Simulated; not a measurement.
# MoHOCl2F3: results and run times by method

MoHOCl2F3 (SMILES [OH][Mo]([F])([F])([F])([Cl])[Cl]) has 8 atoms, and is taken here as neutral and with spin multiplicity 1. A run at the CCSD(T)/def2-SVP level (128 basis functions) finished in 24 s, on 4 threads of an Intel Xeon Platinum 8488C (Sapphire Rapids).

Neighbour distances: Mo–Cl 2.26 to 2.32 Å, Mo–F 1.83 Å, Mo–O 1.82 Å, O–H 0.96 Å. Single points, computed with an electronic-structure code. Settings: core potential. Each run used 4 threads of an Intel Xeon Platinum 8488C (Sapphire Rapids).

| Method | Basis | Energy (hartree) | Correlation energy (hartree) | HOMO–LUMO gap (eV) | Dipole (D) | Wall time | Notes |
| --- | --- | --- | --- | --- | --- | --- | --- |
| LDA | def2-TZVPP (278 functions) | −1358.91332 | – | 2.20 | – | 1.7 s |  |
| BLYP-D4 | def2-TZVPP (278 functions) | −1364.37554 | – | 2.17 | – | 2.4 s |  |
| B97M-V | def2-TZVPP (278 functions) | −1364.03033 | – | 2.51 | – | 9.5 s |  |
| r²SCAN-D4 | def2-TZVPP (278 functions) | −1364.23077 | – | 2.44 | 2.86 | 5.5 s | also forces |
| HSE06-D4 | def2-TZVPP (278 functions) | −1363.66275 | – | 3.35 | – | 6.5 s |  |
| PBE0-D4 | def2-TZVPP (278 functions) | −1363.69362 | – | 4.12 | – | 5.5 s |  |
| r²SCAN0-D4 | def2-TZVPP (278 functions) | −1364.06986 | – | 4.29 | – | 7.5 s |  |
| PBE-QIDH | def2-TZVPP (278 functions) | −1363.40026 | – | – | – | 11 s | 14 frozen orbitals |
| MP2 | def2-TZVPP (278 functions) | −1362.57213 | −2.00014 | – | – | 7.0 s | 14 frozen orbitals |
| RPA@PBE | def2-TZVPP (278 functions) | −1363.37649 | −2.95041 | – | – | 21 s | 14 frozen orbitals |
| CCSD(T) | def2-SVP (128 functions) | −1361.24317 | −1.51199 | – | – | 24 s | 14 frozen orbitals |

At the same numerical settings on the same kind of machine, PBE-QIDH/def2-TZVPP took about 6.1 times as long as LDA/def2-TZVPP, MP2/def2-TZVPP about 4.1 times and RPA@PBE/def2-TZVPP about 12 times. No ratio to LDA/def2-TZVPP is drawn for r²SCAN-D4/def2-TZVPP or CCSD(T)/def2-SVP, since the runs differ in settings.

The CCSD(T)/def2-SVP run was launched with `dft run in.yaml --threads 4 --pin off --events-out ev --progress --plain --max-ram 11315MiB`.

Times are wall-clock times, each measured once on a host shared with other jobs, which makes it rough. The times of the program are those of a development build of December 2026. Unless noted, its times include a search for a lower state from other starts. The results hold for the settings shown, and need not be converged.
